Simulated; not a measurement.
# Ga3As4: results and run times by method

Ga3As4 has 7 atoms, and is taken here as neutral and with spin multiplicity 2. A run at the PBE0-D4/def2-SVP level (224 basis functions) finished in 98 s, on 4 threads of an Intel Xeon at 2.5 GHz. Every run below took under five minutes.

Neighbour distances: As–As 2.42 to 2.58 Å, Ga–As 2.51 to 2.80 Å. Single points, run with an electronic-structure code. Settings: def2-SVP (224 functions); unrestricted; no search from other starts. Each one ran with 4 threads of an Intel Xeon at 2.5 GHz.
- PBE-D4 (started from an earlier run): 33 s; energy −14714.22749 hartree
- r²SCAN-D4 (started from an earlier run): 62 s; energy −14716.36095 hartree
- PBE0-D4: 98 s; energy −14714.57163 hartree

No ratio to PBE-D4 is drawn for r²SCAN-D4 or PBE0-D4, because of different settings or a start from an earlier run.

The PBE0-D4 run was launched with `dft run in.yaml --threads 4 --pin off --events-out ev --progress --plain --max-ram 6963MiB`.

Times are wall-clock times, each measured once on a host shared with other jobs, which makes it rough. The program was a development build of December 2026, and later builds may differ in speed. Results belong to these settings; their convergence is not shown here.
